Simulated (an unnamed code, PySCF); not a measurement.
# The cost of calculations on CH4O2Si

CH4O2Si (SMILES CO[Si]O) has 8 atoms, and is taken here as neutral and with spin multiplicity 1.

Neighbour distances at the start: Si–O 1.62 to 1.65 Å, C–O 1.35 Å, O–H 0.97 Å, C–H 1.08 to 1.14 Å. Geometry optimisations, run with the unnamed code.
- HF (6-31G*, 72 functions): 12 s on 1 thread of an Intel Xeon Platinum 8488C (Sapphire Rapids); energy −478.88085 hartree, dipole 2.37 D
- PBE0 (def2-SVP, 80 functions): 31 s on 1 thread of an Arm Neoverse V1; energy −479.92571 hartree, dipole 2.12 D

No ratio is drawn from the two times, since the runs differ in hardware and settings.

Another geometry was used too. Neighbour distances: Si–O 1.64 to 1.66 Å, C–O 1.41 Å, O–H 0.96 Å, C–H 1.09 to 1.10 Å. Single point, computed with PySCF 2.14.0. Settings: pcseg-2 (180 functions), MP2 (8 frozen orbitals) on 1 thread of an Arm Neoverse V2. Result: energy −479.73540 hartree, correlation energy −0.74044 hartree.

The MP2/pcseg-2 run was launched with `OMP_NUM_THREADS=1 python input.py`.

Each time is the wall time of a single run on a host shared with other jobs, which makes it rough. The unnamed code was a development build of December 2026, and later builds may differ in speed. Unless noted, its times include a search for a lower state from other starts. Results belong to these settings; their convergence is not shown here.
